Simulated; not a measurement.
# The cost of calculations on HfSiH2

HfSiH2 has 4 atoms, and is taken here as neutral and with spin multiplicity 3, which need not be its ground state. A run at the CCSDT(Q)/def2-SVP level (60 basis functions) took 7.4 min, on 1 thread of an Arm Neoverse N1.

Neighbour distances: Hf–Si 2.46 Å, Si–H 1.50 Å. Single points, run with an electronic-structure code. Settings: def2-SVP (60 functions); core potential. Hardware for each run: 1 thread of an Arm Neoverse N1.

| Method | Energy (hartree) | Correlation energy (hartree) | Wall time | Notes |
| --- | --- | --- | --- | --- |
| PBE | −338.29880 | – | 71 s | unrestricted |
| B97M-V | −338.35778 | – | 7.9 min | unrestricted |
| r²SCAN | −338.42344 | – | 3.9 min | unrestricted |
| HF | −337.32005 | – | 27 s | unrestricted |
| B3LYP | −338.46728 | – | 72 s | unrestricted |
| PBE0 | −338.29064 | – | 45 s | unrestricted |
| ωB97M-V | −338.31495 | – | 3.2 min | unrestricted |
| B2PLYP | −338.11408 | – | 3.1 min | 9 frozen orbitals; unrestricted |
| RPA@PBE | −337.61046 | −0.33583 | 95 s | 9 frozen orbitals; unrestricted |
| SC-NEVPT2(10,10) | −337.46038 | – | 5.4 min | frozen core; restricted open-shell |
| CCSD(T) | −337.49904 | −0.19161 | 2.4 min | 9 frozen orbitals; restricted open-shell |
| CCSDT(Q) | −337.50203 | −0.19460 | 7.4 min | 9 frozen orbitals; restricted open-shell |

No ratio to PBE is drawn for the higher levels, because of different settings or searches for a lower state. ⟨S²⟩ of the unrestricted determinant reaches 2.81, against 2.00 for a pure spin state. CCSDT(Q) lies 2.99 millihartree below CCSD(T).

The CCSDT(Q) run was launched with `dft run in.yaml --threads 1 --pin off --events-out ev --progress --plain --max-ram 2393MiB`.

Each time is the wall time of a single run on a shared host, where other jobs can slow it. The program was a development build of December 2026, and later builds may differ in speed. Unless noted, its times include a search for a lower state from other starts. The results hold for the settings shown, and need not be converged.
